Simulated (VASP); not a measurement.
# What PBEsol and HSE06 cost for K3Na5Cl8

The system is a periodic cell of composition K3Na5Cl8. A run at the HSE06 level (64 atoms, 1×1×1 k mesh) took 17 min in VASP, on one NVIDIA H100 GPU and 1 MPI rank on an AMD EPYC 7R13 (Zen 3).

Cell: 64 atoms, space group P1, edges of 11.730 Å, angles of 90°, 25.22 Å³ per atom. Single points with forces and stress, computed with VASP 6.6.1. Settings: no spin polarisation.

| Method | Basis | k mesh | Gap (eV) | Pressure (GPa) | Largest force (eV/Å) | Wall time | Hardware | Notes |
| --- | --- | --- | --- | --- | --- | --- | --- | --- |
| PBEsol | PAW (Cl, K_sv, Na_pv), 500 eV | 1×1×1 shifted | 5.42 | 0.0 | 0.009 | 20 min | 1 MPI rank, Intel Xeon Platinum 8488C (Sapphire Rapids) | symmetry off |
| HSE06 | PAW (Cl, K_sv, Na_pv), 520 eV | 1×1×1 | 6.44 | 0.9 | 0.044 | 17 min | 1 × NVIDIA H100 + 1 MPI rank, AMD EPYC 7R13 (Zen 3) | PRECFOCK = Fast; also fields on a grid |

No cost ratio is given, since the runs differ in hardware and settings. The time of HSE06 includes a first step with PBE, which took 1.9 min.

Each step of the HSE06 run was launched with `mpirun -np 1 vasp_gam > vasp.out`.

Times are wall-clock times, each measured once on a shared host, where other jobs can slow it. Other jobs may have used the GPU too. Gaps are read on the k mesh, which can miss the band edges. The results hold for the settings shown, and need not be converged.
